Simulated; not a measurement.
How long does PBE0 take for Cd2O2?

Cd2O2 has 4 atoms, and is taken here as neutral and with spin multiplicity 1. A run at the PBE0-D4/def2-TZVPD level (160 basis functions) finished in 8.5 s, on 4 threads of an Intel Xeon at 2.5 GHz, building on an earlier run.

Neighbour distances: Cd–O 1.93 to 2.16 Å. Single points, computed with an electronic-structure code. Settings: def2-TZVPD (160 functions); no search from other starts; core potential; started from an earlier run. Each run used 4 threads of an Intel Xeon at 2.5 GHz.

Method     Energy (hartree)  HOMO–LUMO gap (eV)  Wall time
PBE-D4     −485.79124        –                   2.5 s
r²SCAN-D4  −485.95443        –                   6.5 s
PBE0-D4    −485.71167        1.05                8.5 s

No ratio to PBE-D4 is drawn for r²SCAN-D4 or PBE0-D4, because of a start from an earlier run.

The PBE0-D4 run was launched with:
    dft run in.yaml --threads 4 --pin off --events-out ev --progress --plain --max-ram 3916MiB

Times are wall-clock times, each measured once on a shared host, where other jobs can slow it. The times of the program are those of a development build of December 2026. The results hold for the settings shown, and need not be converged.
